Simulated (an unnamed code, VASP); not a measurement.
# Ca11Mg5S16 at 2 levels of theory: results, times and hardware

The system is a periodic cell of composition Ca11Mg5S16. A run at the HSE06 level (64 atoms, 1×1×1 k mesh) took 4.3 min in the unnamed code, on 7 threads of an Arm Neoverse V2.

Cell: 64 atoms, space group P1, edges of 10.999 Å, angles of 90°, 20.79 Å³ per atom. Single point with forces, populations and analysis of states, computed with the unnamed code. Settings: plane waves to 420 eV with PAW; a 1×1×1 k mesh; no spin polarisation. HSE06 took 4.3 min on 7 threads of an Arm Neoverse V2. Result: gap 3.51 eV, largest force 0.102 eV/Å.

The cell is the same as above. Single point with forces, stress and fields on a grid, run with VASP 6.6.1. Settings: plane waves to 520 eV with PAW (Ca_sv, Mg, S); a 1×1×1 shifted k mesh; no spin polarisation; PBEsol with 1 MPI rank on an Intel Xeon (Emerald Rapids). Result: gap 3.77 eV, pressure 0.1 GPa, largest force 0.029 eV/Å.

Times are wall-clock times, each measured once on a shared host, where other jobs can slow it. The unnamed code was a development build of December 2026, and later builds may differ in speed. Gaps are read on the k mesh, which can miss the band edges. The results hold for the settings shown, and need not be converged.
